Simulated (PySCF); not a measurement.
# What BHandHLYP and M06-2X cost for C3H4N

C3H4N (SMILES C#CC[NH]) has 8 atoms, and is taken here as neutral and with spin multiplicity 2. A run at the M06-2X/def2-TZVP level (148 basis functions) took 14 s in PySCF, on 1 thread of an Arm Neoverse V2. Every run below took under a minute.

Neighbour distances: C–N 1.44 Å, C–C 1.21 to 1.46 Å, N–H 1.03 Å, C–H 1.07 to 1.11 Å. Single points, computed with PySCF 2.14.0 (with in-house routines). Settings: unrestricted; density fitting. Each run used 1 thread of an Arm Neoverse V2.
- BHandHLYP (ma-def2-SVP, 92 functions): 2.7 s; energy −171.10347 hartree, dipole 1.62 D
- M06-2X (def2-TZVP, 148 functions): 14 s; energy −171.31651 hartree, dipole 1.41 D

No cost ratio is given, since the runs differ in settings.

Each time is the wall time of a single run on a host shared with other jobs, which makes it rough. The results hold for the settings shown, and need not be converged.
